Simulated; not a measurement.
# ZnSi2N: results and run times by method

The system is a crystal of composition ZnSi2N. A run at the r²SCAN level (16 atoms, 6×4×6 k mesh) took 80 s, on 1 thread of an Intel Xeon 6975P-C (Granite Rapids).

Starting cell: 16 atoms, space group Pna2_1, edges of 6.369, 7.204 and 5.226 Å, angles of 90°, 14.99 Å³ per atom. Relaxation of cell and atoms, computed with an electronic-structure code. Settings: plane waves to 420 eV with PAW; a 4×4×4 k mesh; no spin polarisation. PBE took 2.1 min on 1 thread of an Intel Xeon 6975P-C (Granite Rapids). Result: relaxed volume 14.94 Å³/atom, no gap.

Another cell: 16 atoms, space group Pna2_1, edges of 6.363, 7.182 and 5.240 Å, angles of 90°, 14.97 Å³ per atom. Single point with forces and stress, run with an electronic-structure code. Settings: plane waves to 500 eV with PAW; a 6×4×6 k mesh; no spin polarisation. r²SCAN took 80 s on 1 thread of an Intel Xeon 6975P-C (Granite Rapids). Result: no gap, pressure −2.9 GPa, largest force 0.222 eV/Å.

The r²SCAN run was launched with `dft run input.yaml --threads 1 --pin off --max-ram 2560MiB --backend cpu --events-out ev --progress --plain --runs-dir out`.

Each time is the wall time of a single run on a shared host, where other jobs can slow it. The program was a development build of December 2026, and later builds may differ in speed. Results belong to these settings; their convergence is not shown here.
